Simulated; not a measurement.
# What r²SCAN and HSE06 cost for AlSi64

The system is a supercell of composition AlSi64 with a charge of +1 per cell. A run at the HSE06 level (65 atoms, 1×1×1 shifted k mesh) finished in 4.6 min, on 7 threads of an Arm Neoverse V2. Every run below took under five minutes.

Cell: 65 atoms, edges of 10.866 Å, angles of 90°, 19.74 Å³ per atom. Single points with forces, populations and analysis of states, run with an electronic-structure code. Settings: a 1×1×1 shifted k mesh; no spin polarisation; symmetry off. Hardware for each run: 7 threads of an Arm Neoverse V2.
- r²SCAN (plane waves to 500 eV with PAW): 55 s; gap 0.69 eV, largest force 0.119 eV/Å
- HSE06 (plane waves to 420 eV with PAW): 4.6 min; largest force 0.049 eV/Å

No cost ratio is given, since the runs differ in settings. At one k point in this cell, the results of HSE06 may be off.

The HSE06 run was launched with `dft run in.yaml --threads 7 --pin off --max-ram 13300MiB --runs-dir r --events-out ev --progress --plain`.

Times are wall-clock times, each measured once on a shared host, where other jobs can slow it. The times of the program are those of a development build of December 2026. Gaps lie between the cell's highest filled and lowest empty level on the k mesh. Results belong to these settings; their convergence is not shown here.
